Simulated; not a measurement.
How long does BHLYP take for C3H3F3?

C3H3F3 has 9 atoms, and is taken here with a charge of −1 and with spin multiplicity 2. A run at the BHLYP/aug-cc-pVTZ level (345 basis functions) took 22 s, on 4 threads of an Arm Neoverse V1.

Neighbour distances: C–F 1.35 to 1.36 Å, C–C 1.49 to 1.51 Å, C–H 1.09 Å. Single point, computed with an electronic-structure code. Settings: ANO-RCC-VTZP (222 functions); unrestricted; density fitting. B97 took 27 s on 4 threads of an Arm Neoverse V1. Result: energy −415.90852 hartree.

Another geometry was used too. Neighbour distances: C–F 1.33 to 1.38 Å, C–C 1.48 to 1.51 Å, C–H 1.08 to 1.11 Å. The geometry need not be a minimum. Single point, run with an electronic-structure code. Settings: aug-cc-pVTZ (345 functions); unrestricted; no search from other starts; scalar-relativistic. BHLYP took 22 s on 4 threads of an Arm Neoverse V1. Result: energy −415.82408 hartree.

The BHLYP/aug-cc-pVTZ run was launched with:
    dft run in.yaml --threads 4 --pin off --events-out ev --progress --plain --max-ram 10444MiB

Times are wall-clock times, each measured once on a shared host, where other jobs can slow it. The program was a development build of December 2026, and later builds may differ in speed. Unless noted, its times include a search for a lower state from other starts. The results hold for the settings shown, and need not be converged.
